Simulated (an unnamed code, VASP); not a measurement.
# In7GaAsP7 at 2 levels of theory: results, times and hardware

The system is a periodic cell of composition In7GaAsP7. A run at the HSE06 level (64 atoms, 1×1×1 k mesh) took 43 s in the unnamed code, on one NVIDIA GB300 GPU and 8 threads of an Arm Neoverse V2.

Cell: 64 atoms, space group P1, edges of 11.710 Å, angles of 90°, 25.09 Å³ per atom. Single point with forces, populations and analysis of states, run with the unnamed code. Settings: plane waves to 420 eV with PAW; a 1×1×1 k mesh; no spin polarisation. HSE06 took 43 s on one NVIDIA GB300 GPU and 8 threads of an Arm Neoverse V2. Result: gap 1.42 eV, largest force 0.069 eV/Å.

The cell is the same as above. Single point with forces and stress, run with VASP 6.6.1. Settings: plane waves to 520 eV with PAW (As, Ga_d, In_d, P); a 1×1×1 shifted k mesh; no spin polarisation; PBEsol, with 4 MPI ranks on an AMD EPYC 7R43 (Zen 3). Result: gap 1.84 eV, pressure 0.0 GPa, largest force 0.026 eV/Å.

Each time is the wall time of a single run on a shared host, where other jobs can slow it. Other jobs may have used the GPU too. The times of the unnamed code are those of a development build of December 2026. Gaps are read on the k mesh, which can miss the band edges. The results hold for the settings shown, and need not be converged.
